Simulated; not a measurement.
What r²SCAN and PBE0 cost for BNH4OClF

BNH4OClF (SMILES NB(F)Cl.O) has 9 atoms, and is taken here as neutral and with spin multiplicity 1. A geometry optimisation at the PBE0-D4/def2-SVP level (94 basis functions) finished in 48 s, on 2 threads of an Arm Neoverse N1. Every run below took under a minute.

Neighbour distances include: B–Cl 1.73 Å, B–F 1.33 Å, B–N 1.39 Å, O–H 0.96 Å. No bond of normal length joins BNH2ClF and H2O, which come within 2.44 Å. Single points, run with an electronic-structure code. Each run used 1 thread of an Arm Neoverse V2.

Method     Basis                    Energy (hartree)  HOMO–LUMO gap (eV)  Wall time  Notes
r²SCAN-D4  def2-SVP (94 functions)  −716.92930        7.67                2.3 s      no search from other starts
HF         STO-3G (33 functions)    −707.01224        –                   0.16 s

No cost ratio is given, since the runs differ in settings.

Neighbour distances at the start include: B–Cl 1.77 Å, B–F 1.32 Å, B–N 1.47 Å, O–H 0.97 to 0.98 Å. No bond of normal length joins BNH2ClF and H2O, which come within 2.26 Å. Geometry optimisation, run with an electronic-structure code. Settings: def2-SVP (94 functions). PBE0-D4 took 48 s on 2 threads of an Arm Neoverse N1. Result: energy −716.67114 hartree, dipole 3.74 D.

The PBE0-D4/def2-SVP run was launched with:
    dft run input.yaml --threads 2 --pin off --max-ram 3072MiB --backend cpu --events-out ev --progress --plain --runs-dir out

Times are wall-clock times, each measured once on a host shared with other jobs, which makes it rough. The times of the program are those of a development build of December 2026. Unless noted, its times include a search for a lower state from other starts. The results hold for the settings shown, and need not be converged.
